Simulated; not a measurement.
# Au2H at 11 levels of theory: results, times and hardware

Au2H has 3 atoms, and is taken here with a charge of +1 and with spin multiplicity 3, which need not be its ground state. A run at the CCSD(T)/def2-TZVPP level (126 basis functions) took 43 s, on 4 threads of an Arm Neoverse V1, building on an earlier run.

Neighbour distances: Au–H 1.71 Å. Single points, computed with an electronic-structure code. Settings: unrestricted; core potential; started from an earlier run. Hardware for each run: 4 threads of an Arm Neoverse V1.

| Method | Basis | Energy (hartree) | Correlation energy (hartree) | Wall time | Notes |
| --- | --- | --- | --- | --- | --- |
| PBE-D4 | def2-TZVP (86 functions) | −271.79511 | – | 1.2 s | no search from other starts |
| revPBE-D4 | def2-TZVP (86 functions) | −271.89765 | – | 1.2 s | no search from other starts |
| B97M-V | def2-TZVP (86 functions) | −271.68387 | – | 4.1 s | no search from other starts |
| r²SCAN-D4 | def2-TZVP (86 functions) | −271.82296 | – | 2.5 s | no search from other starts |
| PBE0-D4 | def2-TZVP (86 functions) | −271.69635 | – | 2.3 s |  |
| r²SCAN0-D4 | def2-TZVP (86 functions) | −271.69626 | – | 3.2 s | no search from other starts |
| r²SCANh-D4 | def2-TZVP (86 functions) | −271.77180 | – | 2.7 s | no search from other starts |
| PBE-QIDH | def2-TZVP (86 functions) | −271.30016 | – | 4.3 s | no frozen orbitals; no search from other starts |
| MP2 | def2-TZVP (86 functions) | −270.62817 | −0.78575 | 0.80 s | no frozen orbitals; no search from other starts |
| RPA@PBE | def2-TZVP (86 functions) | −270.86699 | −1.07831 | 1.8 s | no frozen orbitals; no search from other starts |
| CCSD(T) | def2-TZVPP (126 functions) | −270.99757 | −1.15230 | 43 s | no frozen orbitals; no search from other starts |

No ratio to PBE-D4/def2-TZVP is drawn for the higher levels, because of different settings or a start from an earlier run.

The CCSD(T)/def2-TZVPP run was launched with `dft run in.yaml --threads 4 --pin off --events-out ev --progress --plain --max-ram 3916MiB`.

Times are wall-clock times, each measured once on a host shared with other jobs, which makes it rough. The program was a development build of December 2026, and later builds may differ in speed. Unless noted, its times include a search for a lower state from other starts. The results hold for the settings shown, and need not be converged.
